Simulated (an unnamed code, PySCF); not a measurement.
# Timings for C4H6F3P: r²SCAN, CCSD(T) and more

C4H6F3P (SMILES CC1PC1C(F)(F)F) has 14 atoms, and is taken here as neutral and with spin multiplicity 1. A run at the CCSD(T)/def2-SVP level (146 basis functions) took 45 s in the unnamed code, on 4 threads of an Arm Neoverse V1.

Neighbour distances include: C–P 1.89 Å, C–F 1.35 to 1.36 Å, C–C 1.50 to 1.51 Å, P–H 1.44 Å. Single points, run with the unnamed code. Each one ran with 4 threads of an Arm Neoverse V1.

| Method | Basis | Energy (hartree) | Correlation energy (hartree) | Wall time | Notes |
| --- | --- | --- | --- | --- | --- |
| MP2 | def2-TZVPP (343 functions) | −795.76664 | −1.56335 | 11 s | 12 frozen orbitals |
| CCSD(T) | def2-SVP (146 functions) | −794.85236 | −1.31008 | 45 s | 12 frozen orbitals |

No cost ratio is given, since the runs differ in settings.

Another geometry was used too. Neighbour distances include: C–P 1.85 to 1.86 Å, C–F 1.34 to 1.35 Å, C–C 1.49 to 1.51 Å, P–H 1.40 Å. NMR calculation with field gradients, computed with PySCF 2.14.0 (with in-house routines). Settings: pcSseg-1 (173 functions); density fitting; PBE0. Result: mean C shielding 134.5 ppm, mean H shielding 30.33 ppm, HOMO–LUMO gap 7.76 eV.

Neighbour distances include: C–P 1.85 to 1.86 Å, C–F 1.34 to 1.35 Å, C–C 1.49 to 1.51 Å, P–H 1.40 Å. Single point, run with the unnamed code. Settings: def2-SVP (146 functions); no search from other starts. r²SCAN-D4 took 2.2 s on 4 threads of an Arm Neoverse V1. Result: energy −796.22079 hartree.

The CCSD(T)/def2-SVP run was launched with `dft run input.yaml --threads 4 --pin off --max-ram 7830MiB --events-out events.jsonl --progress --plain --runs-dir runs`.

Each time is the wall time of a single run on a shared host, where other jobs can slow it. The times of the unnamed code are those of a development build of December 2026. Unless noted, its times include a search for a lower state from other starts. Results belong to these settings; their convergence is not shown here.
